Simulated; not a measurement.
# Timings for CH4GeN2S: revPBE and PBE-QIDH

CH4GeN2S has 9 atoms, and is taken here with a charge of −1 and with spin multiplicity 2. A run at the PBE-QIDH/def2-mTZVPP level (150 basis functions) needed 9.0 s, on 4 threads of an Arm Neoverse V1.

Neighbour distances include: Ge–S 2.26 Å, Ge–N 1.85 Å, Ge–C 2.34 Å, C–S 1.80 Å. Single points, run with an electronic-structure code. Settings: unrestricted. Hardware for each run: 4 threads of an Arm Neoverse V1.

| Method | Basis | Energy (hartree) | Wall time | Notes |
| --- | --- | --- | --- | --- |
| revPBE-D4 | 6-31G (75 functions) | −2624.47476 | 4.3 s |  |
| PBE-QIDH | def2-mTZVPP (150 functions) | −2624.17458 | 9.0 s | 17 frozen orbitals |

No ratio is drawn from the two times, since the runs differ in settings.

The PBE-QIDH/def2-mTZVPP run was launched with `dft run in.yaml --threads 4 --pin off --events-out ev --progress --plain --max-ram 10444MiB`.

Times are wall-clock times, each measured once on a host shared with other jobs, which makes it rough. The program was a development build of December 2026, and later builds may differ in speed. Unless noted, its times include a search for a lower state from other starts. The results hold for the settings shown, and need not be converged.
